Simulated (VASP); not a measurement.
# Timings for Li3Si4: PBE, r²SCAN and more

The system is a crystal of composition Li3Si4. A run at the r²SCAN level (7 atoms, 12×12×12 k mesh) finished in 78 min in VASP, with 1 MPI rank on an Intel Xeon.

Cell: 7 atoms, space group R3m, edges of 6.266 Å, angles of 55.3°, 22.12 Å³ per atom. Single points with forces and stress, run with VASP 6.6.1. Settings: a 12×12×12 k mesh; no spin polarisation. Hardware for each run: 1 MPI rank on an Intel Xeon.

| Method | Basis | Gap (eV) | Pressure (GPa) | Largest force (eV/Å) | Wall time |
| --- | --- | --- | --- | --- | --- |
| LDA | PAW (Li_sv, Si), 750 eV | none | −1.9 | 0.130 | 17 min |
| PBE | PAW (Li_sv, Si), 750 eV | none | −0.1 | 0.017 | 19 min |
| r²SCAN | PAW (Li_sv, Si), 830 eV | none | −0.6 | 0.169 | 78 min |

No ratio to PBE is drawn for r²SCAN, since the runs differ in settings. The time of r²SCAN includes a first step with PBE, which took 20 min.

Each step of the r²SCAN run was launched with `mpirun -np 1 vasp_std > vasp.out`.

Each time is the wall time of a single run on a shared host, where other jobs can slow it. Results belong to these settings; their convergence is not shown here.
